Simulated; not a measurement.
# La2O3: results and run times by method

The system is a periodic cell of composition La2O3. A run at the HSE06 level (40 atoms, 1×1×1 shifted k mesh) finished in 36 s, on one NVIDIA H100 GPU and 2 threads of an AMD EPYC 7R13 (Zen 3). Every run below took under five minutes.

Cell: 40 atoms, space group P-3m1, edges of 7.881, 7.881 and 12.376 Å, angles of 90°, 90° and 120°, 16.64 Å³ per atom. Single points with forces, computed with an electronic-structure code. Settings: no spin polarisation.
- LDA (plane waves to 420 eV with PAW (an earlier set); 1×1×1 shifted mesh; also stress): 3.2 s on one NVIDIA H100 GPU and 2 threads of an AMD EPYC 7R13 (Zen 3); gap 3.92 eV, pressure −8.3 GPa, largest force 0.259 eV/Å
- PBE (plane waves to 420 eV with PAW (an earlier set); 1×1×1 shifted mesh): 5.8 s on one NVIDIA H100 GPU and 2 threads of an AMD EPYC 7R13 (Zen 3); gap 4.03 eV, largest force 0.159 eV/Å
- r²SCAN (plane waves to 500 eV with PAW (an earlier set); 1×1×1 shifted mesh; also stress): 3.0 s on one NVIDIA H100 GPU and 2 threads of an AMD EPYC 7R13 (Zen 3); gap 4.42 eV, pressure −1.7 GPa, largest force 0.156 eV/Å
- HSE06 (plane waves to 420 eV with PAW (an earlier set); 1×1×1 shifted mesh; also stress): 36 s on one NVIDIA H100 GPU and 2 threads of an AMD EPYC 7R13 (Zen 3); gap 5.52 eV, pressure −2.9 GPa, largest force 0.223 eV/Å
- PBE0 (plane waves to 420 eV with PAW (an earlier set); 1×1×1 mesh; also stress): 78 s on 8 threads of an AMD EPYC 7R43 (Zen 3); gap 6.10 eV, pressure −1.4 GPa, largest force 0.122 eV/Å

No ratio to PBE is drawn for r²SCAN, HSE06 or PBE0, since the runs differ in hardware or settings. The gap is 1.49 eV wider with HSE06 than with PBE.

The PBE0 run was launched with `dft run input.yaml --threads 8 --pin off --max-ram 19783MiB --backend cpu --events-out ev --progress --plain --runs-dir out`.

Each time is the wall time of a single run on a shared host, where other jobs can slow it. Other jobs may have used the GPU too. The program was a development build of December 2026, and later builds may differ in speed. Gaps are read on the k mesh, which can miss the band edges. The 1×1×1 mesh is coarse, and a denser one would cost more. Results belong to these settings; their convergence is not shown here.
